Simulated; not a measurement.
What r²SCAN and CCSD(T) cost for C4H5GeNO2

C4H5GeNO2 (SMILES O=Cc1co[c]([GeH3])n1) has 13 atoms, and is taken here as neutral and with spin multiplicity 1. A run at the CCSD(T)/def2-SVP level (155 basis functions) finished in 67 s, on 2 threads of an Intel Xeon Platinum 8488C (Sapphire Rapids). Every run below took under five minutes.

Neighbour distances include: Ge–C 1.95 Å, C–O 1.21 to 1.38 Å, C–N 1.30 to 1.39 Å, C–C 1.37 to 1.47 Å. Single points, computed with an electronic-structure code. Each one ran with 2 threads of an Intel Xeon Platinum 8488C (Sapphire Rapids).

Method   Basis                       Energy (hartree)  Correlation energy (hartree)  Wall time  Notes
MP2      def2-TZVPP (335 functions)  −2435.55760       −1.53415                      20 s       16 frozen orbitals
CCSD(T)  def2-SVP (155 functions)    −2434.68682       −1.34377                      67 s       16 frozen orbitals

No ratio is drawn from the two times, since the runs differ in settings.

Another geometry was used too. Neighbour distances include: Ge–C 1.93 Å, C–O 1.20 to 1.35 Å, C–N 1.29 to 1.37 Å, C–C 1.37 to 1.46 Å. Single point, run with an electronic-structure code. Settings: def2-SVP (155 functions); no search from other starts. r²SCAN-D4 took 2.6 s on 2 threads of an Intel Xeon Platinum 8488C (Sapphire Rapids). Result: energy −2436.87144 hartree, HOMO–LUMO gap 3.67 eV.

The CCSD(T)/def2-SVP run was launched with:
    dft run input.yaml --threads 2 --pin off --max-ram 5220MiB --events-out events.jsonl --progress --plain --runs-dir runs

Each time is the wall time of a single run on a shared host, where other jobs can slow it. The program was a development build of December 2026, and later builds may differ in speed. Unless noted, its times include a search for a lower state from other starts. Results belong to these settings; their convergence is not shown here.
